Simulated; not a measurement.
# The cost of calculations on CH4AlFO

CH4AlFO has 8 atoms, and is taken here as neutral and with spin multiplicity 1. A run at the CCSD(T)/def2-TZVPP level (191 basis functions) needed 19 s, on 8 threads of an Intel Xeon at 2.5 GHz.

Neighbour distances include: Al–F 1.65 Å, Al–O 1.69 Å, Al–C 1.93 Å, O–H 0.96 Å. Single points, computed with an electronic-structure code. Hardware for each run: 8 threads of an Intel Xeon at 2.5 GHz.

| Method | Basis | Energy (hartree) | Correlation energy (hartree) | HOMO–LUMO gap (eV) | Wall time | Notes |
| --- | --- | --- | --- | --- | --- | --- |
| LDA | def2-TZVPP (191 functions) | −455.65106 | – | – | 1.0 s |  |
| PBE-D4 | def2-TZVPP (191 functions) | −457.89655 | – | – | 1.2 s |  |
| B97M-V | def2-TZVPP (191 functions) | −458.14748 | – | – | 3.6 s |  |
| r²SCAN-D4 | def2-TZVPP (191 functions) | −458.13778 | – | – | 2.3 s |  |
| B3LYP-D4 | def2-TZVPP (191 functions) | −458.30152 | – | – | 1.8 s |  |
| PBE0-D4 | def2-TZVPP (191 functions) | −457.92576 | – | 8.68 | 1.7 s |  |
| ωB97M-V | def2-TZVPP (191 functions) | −458.17967 | – | – | 4.3 s |  |
| PBE-QIDH | def2-TZVPP (191 functions) | −457.81226 | – | – | 2.9 s | 8 frozen orbitals |
| MP2 | def2-QZVPP (361 functions) | −457.50491 | −0.81217 | – | 11 s | 8 frozen orbitals |
| RPA@PBE | def2-TZVPP (191 functions) | −457.80448 | −1.17505 | – | 2.9 s | 8 frozen orbitals |
| CCSD(T) | def2-TZVPP (191 functions) | −457.46810 | −0.79353 | – | 19 s | 8 frozen orbitals |

With matching settings and hardware, PBE-QIDH/def2-TZVPP took about 2.4 times as long as PBE-D4/def2-TZVPP, RPA@PBE/def2-TZVPP about 2.4 times and CCSD(T)/def2-TZVPP about 16 times. No ratio to PBE-D4/def2-TZVPP is drawn for MP2/def2-QZVPP, since the runs differ in settings.

Neighbour distances at the start include: Al–F 1.68 Å, Al–O 1.69 Å, Al–C 1.92 Å, O–H 0.96 Å. Geometry optimisation, computed with an electronic-structure code. Settings: def2-TZVP (154 functions). PBE0-D4 took 18 s on one NVIDIA H100 GPU and 4 threads of an AMD EPYC 7R13 (Zen 3). Result: energy −457.92284 hartree, dipole 0.62 D.

The CCSD(T)/def2-TZVPP run was launched with `dft run in.yaml --threads 8 --pin off --events-out ev --progress --plain --max-ram 19148MiB`.

Each time is the wall time of a single run on a shared host, where other jobs can slow it. Other jobs may have used the GPU too. The times of the program are those of a development build of December 2026. Unless noted, its times include a search for a lower state from other starts. The results hold for the settings shown, and need not be converged.
